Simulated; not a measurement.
# How long does r²SCAN take for C2H5BFN?

C2H5BFN (SMILES C=NCBF) has 10 atoms, and is taken here as neutral and with spin multiplicity 1. A geometry optimisation at the r²SCAN-D4/6-31G level (55 basis functions) needed 29 s, on 1 thread of an AMD EPYC 9R45 (Zen 5). Every run below took under a minute.

Neighbour distances at the start include: B–F 1.44 Å, C–N 1.28 to 1.43 Å, B–C 1.57 Å, C–H 1.05 to 1.18 Å. Geometry optimisation, run with an electronic-structure code. Settings: 6-31G (55 functions). r²SCAN-D4 took 29 s on 1 thread of an AMD EPYC 9R45 (Zen 5). Result: energy −258.46646 hartree, dipole 1.75 D.

Another geometry was used too. Neighbour distances include: B–F 1.31 Å, C–N 1.15 to 1.35 Å, B–C 1.58 Å, C–H 1.08 to 1.09 Å. Single point with forces, computed with an electronic-structure code. Settings: def2-TZVP (185 functions). HF took 1.6 s on 1 thread of an AMD EPYC 9R45 (Zen 5). Result: energy −257.31835 hartree, dipole 1.27 D.

The r²SCAN-D4/6-31G run was launched with `dft run input.yaml --threads 1 --pin off --max-ram 2048MiB --backend cpu --events-out ev --progress --plain --runs-dir out`.

Each time is the wall time of a single run on a host shared with other jobs, which makes it rough. The times of the program are those of a development build of December 2026. Unless noted, its times include a search for a lower state from other starts. Results belong to these settings; their convergence is not shown here.
